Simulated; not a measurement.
# What PBE and CCSD(T) cost for TiSiNH4F3

TiSiNH4F3 has 10 atoms, and is taken here with a charge of +1 and with spin multiplicity 2. A run at the CCSD(T)/def2-SVP level (125 basis functions) took 75 s, on 4 threads of an Arm Neoverse V2, building on an earlier run.

Neighbour distances include: Ti–Si 3.21 Å, Ti–F 1.74 Å, Ti–N 1.85 Å, Si–N 1.76 Å. Single points, run with an electronic-structure code. Settings: unrestricted; no search from other starts. Each run used 4 threads of an Arm Neoverse V2.
- PBE-D4 (def2-TZVP, 230 functions; started from an earlier run): 4.1 s; energy −1495.02696 hartree
- r²SCAN-D4 (def2-TZVP, 230 functions; started from an earlier run): 10 s; energy −1495.53084 hartree
- PBE0-D4 (def2-TZVP, 230 functions): 8.0 s; energy −1495.04114 hartree
- CCSD(T) (def2-SVP, 125 functions; 14 frozen orbitals; started from an earlier run): 75 s; energy −1493.02057 hartree, correlation energy −1.18716 hartree

No ratio to PBE-D4/def2-TZVP is drawn for r²SCAN-D4/def2-TZVP, PBE0-D4/def2-TZVP or CCSD(T)/def2-SVP, because of different settings or a start from an earlier run.

The CCSD(T)/def2-SVP run was launched with `dft run in.yaml --threads 4 --pin off --events-out ev --progress --plain --max-ram 4787MiB`.

Each time is the wall time of a single run on a shared host, where other jobs can slow it. The times of the program are those of a development build of December 2026. The results hold for the settings shown, and need not be converged.
